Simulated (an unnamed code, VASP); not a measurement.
# Rb3RhF6 at 2 levels of theory: results, times and hardware

The system is a crystal of composition Rb3RhF6. A relaxation of cell and atoms at the r²SCAN+rVV10 level (10 atoms, 4×4×4 k mesh) needed 26 s in the unnamed code, on 4 threads of an Arm Neoverse V1.

Starting cell: 10 atoms, space group Fm-3m, edges of 6.431 Å, angles of 60°, 18.81 Å³ per atom. Relaxation of cell and atoms, run with the unnamed code. Further output: fields on a grid. Settings: plane waves to 500 eV with PAW; a 4×4×4 k mesh; no spin polarisation. r²SCAN+rVV10 took 26 s on 4 threads of an Arm Neoverse V1. Result: relaxed volume 18.59 Å³/atom, gap 2.89 eV.

The cell is the same as at the start above. Single point with forces and stress, run with VASP 6.6.1. Settings: plane waves to 600 eV with PAW (F, Rb_sv, Rh_pv); a 4×4×4 k mesh; no spin polarisation; PBEsol. Result: gap 2.17 eV, pressure −0.1 GPa, largest force 0.027 eV/Å.

The r²SCAN+rVV10 run was launched with `dft run input.yaml --threads 4 --pin off --max-ram 4608MiB --backend cpu --events-out ev --progress --plain --runs-dir out`.

Each time is the wall time of a single run on a host shared with other jobs, which makes it rough. The times of the unnamed code are those of a development build of December 2026. Gaps are read on the k mesh, which can miss the band edges. Results belong to these settings; their convergence is not shown here.
